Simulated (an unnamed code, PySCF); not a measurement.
# Timings for C2H7NOSi: r²SCAN and more

C2H7NOSi (SMILES C=N[SiH2]OC) has 12 atoms, and is taken here as neutral and with spin multiplicity 1.

Neighbour distances include: Si–O 1.63 Å, Si–N 1.72 Å, C–O 1.40 Å, C–N 1.25 Å. Single points, computed with the unnamed code. Hardware for each run: 2 threads of an Arm Neoverse V2.

| Method | Basis | Energy (hartree) | Wall time | Notes |
| --- | --- | --- | --- | --- |
| r²SCAN-D4 | def2-SVP (109 functions) | −499.50404 | 1.6 s | no search from other starts |
| HF | STO-3G (36 functions) | −492.05245 | 0.12 s |  |

No cost ratio is given, since the runs differ in settings.

Another geometry was used too. Neighbour distances include: Si–O 1.62 Å, Si–N 1.73 Å, C–O 1.39 Å, C–N 1.25 Å. TDDFT calculation with polarisability, run with PySCF 2.14.0 (with in-house routines). Settings: def2-SVPD (163 functions); density fitting; WP04 (1 singlet and 2 triplets). Result: lowest singlet excitation 4.11 eV, HOMO–LUMO gap 5.10 eV.

The r²SCAN-D4/def2-SVP run was launched with `dft run input.yaml --threads 2 --pin off --max-ram 4350MiB --events-out events.jsonl --progress --plain --runs-dir runs`.

Times are wall-clock times, each measured once on a host shared with other jobs, which makes it rough. The times of the unnamed code are those of a development build of December 2026. Unless noted, its times include a search for a lower state from other starts. The results hold for the settings shown, and need not be converged.
